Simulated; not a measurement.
How long does PBE0 take for C3H6Te?

C3H6Te (SMILES CC1C[Te]1) has 10 atoms, and is taken here as neutral and with spin multiplicity 3, which need not be its ground state. A run at the PBE0/def2-TZVPD level (224 basis functions) finished in 19 s, on 2 threads of an Intel Xeon Platinum 8375C (Ice Lake). Every run below took under a minute.

Neighbour distances: C–Te 2.20 to 2.22 Å, C–C 1.46 to 1.50 Å, C–H 1.09 to 1.10 Å. Single point, computed with an electronic-structure code. Settings: def2-TZVPD (224 functions); unrestricted; core potential. PBE0 took 19 s on 2 threads of an Intel Xeon Platinum 8375C (Ice Lake). Result: energy −385.73260 hartree.

Another geometry was used too. Neighbour distances: C–Te 2.17 to 2.19 Å, C–C 1.45 to 1.49 Å, C–H 1.08 to 1.09 Å. Single point, run with an electronic-structure code. Settings: def2-SVP (98 functions); unrestricted; no search from other starts; core potential. r²SCAN-D4 took 2.2 s on 2 threads of an Intel Xeon Platinum 8375C (Ice Lake). Result: energy −385.74823 hartree.

The PBE0/def2-TZVPD run was launched with:
    dft run input.yaml --threads 2 --pin off --max-ram 4350MiB --events-out events.jsonl --progress --plain --runs-dir runs

Each time is the wall time of a single run on a host shared with other jobs, which makes it rough. The times of the program are those of a development build of December 2026. Unless noted, its times include a search for a lower state from other starts. The results hold for the settings shown, and need not be converged.
